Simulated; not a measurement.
# The cost of calculations on Pd2O2

Pd2O2 has 4 atoms, and is taken here with a charge of −1 and with spin multiplicity 2. A run at the RPA@PBE/def2-TZVPD level (160 basis functions) finished in 11 s, on 2 threads of an Arm Neoverse V2, building on an earlier run.

Neighbour distances: Pd–Pd 2.50 Å, Pd–O 1.97 Å. Single points, run with an electronic-structure code. Settings: def2-TZVPD (160 functions); unrestricted; no search from other starts; core potential; started from an earlier run. Each run used 2 threads of an Arm Neoverse V2.

| Method | Energy (hartree) | Correlation energy (hartree) | Wall time | Notes |
| --- | --- | --- | --- | --- |
| PBE-D4 | −406.23117 | – | 5.5 s |  |
| r²SCAN-D4 | −406.33468 | – | 33 s |  |
| HF | −403.75059 | – | 11 s |  |
| HSE06-D4 | −406.08912 | – | 17 s |  |
| LC-ωPBE | −406.19217 | – | 18 s |  |
| r²SCANh-D4 | −406.26203 | – | 34 s |  |
| PBE-QIDH | −405.79134 | – | 28 s | 2 frozen orbitals |
| MP2 | −405.12735 | −1.37675 | 8.5 s | 2 frozen orbitals |
| RPA@PBE | −405.76286 | −2.23271 | 11 s | 2 frozen orbitals |

No ratio to PBE-D4 is drawn for the higher levels, because of a start from an earlier run. The highest filled level lies above zero in at least one run, where the extra charge is then held only by the finite basis. ⟨S²⟩ of the unrestricted determinant reaches 2.65, against 0.75 for a pure spin state.

The RPA@PBE run was launched with `dft run in.yaml --threads 2 --pin off --events-out ev --progress --plain --max-ram 4352MiB`.

Each time is the wall time of a single run on a host shared with other jobs, which makes it rough. The times of the program are those of a development build of December 2026. Results belong to these settings; their convergence is not shown here.
